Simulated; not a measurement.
# C4H6Zn at 2 levels of theory: results, times and hardware

C4H6Zn (SMILES C1=[CH][Zn][CH2]C1) has 11 atoms, and is taken here as neutral and with spin multiplicity 1. A run at the r²SCAN-D4/def2-SVP level (117 basis functions) took 7.5 s, on 2 threads of an AMD EPYC (Zen 3).

Neighbour distances: Zn–C 1.98 to 2.03 Å, C–C 1.32 to 1.54 Å, C–H 1.08 to 1.10 Å. Single points, computed with an electronic-structure code. Each run used 2 threads of an AMD EPYC (Zen 3).
- r²SCAN-D4 (def2-SVP, 117 functions; no search from other starts): 7.5 s; energy −1934.86780 hartree
- HF (STO-3G, 44 functions): 16 s; energy −1910.35805 hartree

No ratio is drawn from the two times, since the runs differ in settings.

The r²SCAN-D4/def2-SVP run was launched with `dft run input.yaml --threads 2 --pin off --max-ram 4350MiB --events-out events.jsonl --progress --plain --runs-dir runs`.

Times are wall-clock times, each measured once on a shared host, where other jobs can slow it. The times of the program are those of a development build of December 2026. Unless noted, its times include a search for a lower state from other starts. Results belong to these settings; their convergence is not shown here.
